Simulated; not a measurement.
# The cost of calculations on C5Ge

C5Ge has 6 atoms, and is taken here with a charge of −1 and with spin multiplicity 2. A run at the B2PLYP/def2-TZVPD level (239 basis functions) finished in 2.0 min, on 4 threads of an Arm Neoverse V1, building on an earlier run. Every run below took under five minutes.

Neighbour distances: Ge–C 1.84 Å, C–C 1.29 to 1.31 Å. Single points, run with an electronic-structure code. Settings: def2-TZVPD (239 functions); unrestricted; no search from other starts. Hardware for each run: 4 threads of an Arm Neoverse V1.
- PBE-D4 (started from an earlier run): 25 s; energy −2266.90055 hartree
- PBE0-D4: 86 s; energy −2266.93116 hartree
- B2PLYP (14 frozen orbitals; started from an earlier run): 2.0 min; energy −2266.89399 hartree

No ratio to PBE-D4 is drawn for PBE0-D4 or B2PLYP, because of different settings or a start from an earlier run. ⟨S²⟩ of the unrestricted determinant reaches 1.46, against 0.75 for a pure spin state.

The B2PLYP run was launched with `dft run in.yaml --threads 4 --pin off --events-out ev --progress --plain --max-ram 4787MiB`.

Each time is the wall time of a single run on a host shared with other jobs, which makes it rough. The times of the program are those of a development build of December 2026. Results belong to these settings; their convergence is not shown here.
